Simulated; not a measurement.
# The cost of calculations on LiCl2

LiCl2 has 3 atoms, and is taken here with a charge of +1 and with spin multiplicity 1. A run at the BHLYP-D4/def2-TZVPD level (109 basis functions) finished in 1.6 s, on 1 thread of an Intel Xeon 6975P-C (Granite Rapids).

Neighbour distances: Cl–Cl 1.74 Å, Li–Cl 2.19 Å. Single point with forces, computed with an electronic-structure code. Settings: def2-TZVPD (109 functions). BHLYP-D4 took 1.6 s on 1 thread of an Intel Xeon 6975P-C (Granite Rapids). Result: energy −927.64182 hartree.

Another geometry was used too. Neighbour distances: Cl–Cl 2.44 Å, Li–Cl 1.89 Å. Single point with forces, computed with an electronic-structure code. Settings: def2-TZVPD (109 functions). HF took 2.5 s on 1 thread of an Arm Neoverse N1. Result: energy −926.16798 hartree.

The BHLYP-D4 run was launched with `dft run input.yaml --threads 1 --pin off --max-ram 2560MiB --backend cpu --events-out ev --progress --plain --runs-dir out`.

Times are wall-clock times, each measured once on a host shared with other jobs, which makes it rough. The program was a development build of December 2026, and later builds may differ in speed. Unless noted, its times include a search for a lower state from other starts. Results belong to these settings; their convergence is not shown here.
